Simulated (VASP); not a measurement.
# TiOs2: results and run times by method

The system is a crystal of composition TiOs2. A run at the HSE06 level (3 atoms, 3×3×3 k mesh) took 4.4 min in VASP, with 1 MPI rank on an AMD EPYC 9R14 (Zen 4). Every run below took under five minutes.

Cell: 3 atoms, space group Fm-3m, edges of 3.953 Å, angles of 60°, 14.56 Å³ per atom. Single points, computed with VASP 6.6.1. Settings: no spin polarisation.

| Method | Basis | k mesh | Gap (eV) | Pressure (GPa) | Wall time | Hardware |
| --- | --- | --- | --- | --- | --- | --- |
| PBE | PAW (Os, Ti_sv), 600 eV | 8×8×8 | none | 44.0 | 27 s | 1 MPI rank, AMD EPYC 7R13 (Zen 3) |
| HSE06 | PAW (Os, Ti_sv), 520 eV | 3×3×3 | none | 42.2 | 4.4 min | 1 MPI rank, AMD EPYC 9R14 (Zen 4) |

No ratio is drawn from the two times, since the runs differ in hardware and settings. The time of HSE06 includes a first step with PBE, which took 5.2 s.

Each step of the HSE06 run was launched with `mpirun -np 1 vasp_std > vasp.out`.

Each time is the wall time of a single run on a host shared with other jobs, which makes it rough. The 3×3×3 mesh is coarse, and a denser one would cost more. The results hold for the settings shown, and need not be converged.
